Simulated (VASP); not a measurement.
# CoNi3Al4: results and run times by method

The system is a crystal of composition CoNi3Al4. A run at the r²SCAN level (8 atoms, 10×10×10 k mesh) took 22 min in VASP, with 1 MPI rank on an Intel Xeon.

Cell: 8 atoms, space group Im-3m, edges of 5.000 Å, angles of 109.5°, 12.03 Å³ per atom. Single points with populations, computed with VASP 6.6.1. Settings: plane waves to 520 eV with PAW (Al, Co, Ni); a 10×10×10 k mesh; spin-polarised.

| Method | Gap (eV) | Pressure (GPa) | Net moment (μB) | Wall time | Hardware | Notes |
| --- | --- | --- | --- | --- | --- | --- |
| LDA | none | −10.7 | 0.00 | 9.4 min | 1 MPI rank, Intel Xeon Platinum 8259CL (Cascade Lake) | also fields on a grid |
| PBE | none | −0.1 | 0.94 | 16 min | 1 MPI rank, Intel Xeon Platinum 8259CL (Cascade Lake) |  |
| r²SCAN | none | −4.3 | 1.54 | 22 min | 1 MPI rank, Intel Xeon |  |

No ratio to PBE is drawn for r²SCAN, since the runs differ in hardware and settings. The time of r²SCAN includes a first step with PBE, which took 6.5 min.

Each step of the r²SCAN run was launched with `mpirun -np 1 vasp_std > vasp.out`.

Times are wall-clock times, each measured once on a shared host, where other jobs can slow it. The results hold for the settings shown, and need not be converged.
